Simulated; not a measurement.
# CH2FOSi: results and run times by method

CH2FOSi (SMILES O=[Si]CF) has 6 atoms, and is taken here as neutral and with spin multiplicity 2. A run at the r²SCAN-D4/def2-SVP level (70 basis functions) needed 3.3 s, on 1 thread of an Arm Neoverse V1. Every run below took under ten seconds.

Neighbour distances: Si–O 1.51 Å, Si–C 1.94 Å, C–F 1.37 Å, C–H 1.09 Å. Single points, computed with an electronic-structure code. Settings: unrestricted. Each run used 1 thread of an Arm Neoverse V1.

| Method | Basis | Energy (hartree) | Wall time | Notes |
| --- | --- | --- | --- | --- |
| r²SCAN-D4 | def2-SVP (70 functions) | −503.42204 | 3.3 s | no search from other starts |
| HF | STO-3G (26 functions) | −495.96274 | 0.48 s |  |

No ratio is drawn from the two times, since the runs differ in settings.

The r²SCAN-D4/def2-SVP run was launched with `dft run input.yaml --threads 1 --pin off --max-ram 2610MiB --events-out events.jsonl --progress --plain --runs-dir runs`.

Times are wall-clock times, each measured once on a shared host, where other jobs can slow it. The program was a development build of December 2026, and later builds may differ in speed. Unless noted, its times include a search for a lower state from other starts. The results hold for the settings shown, and need not be converged.
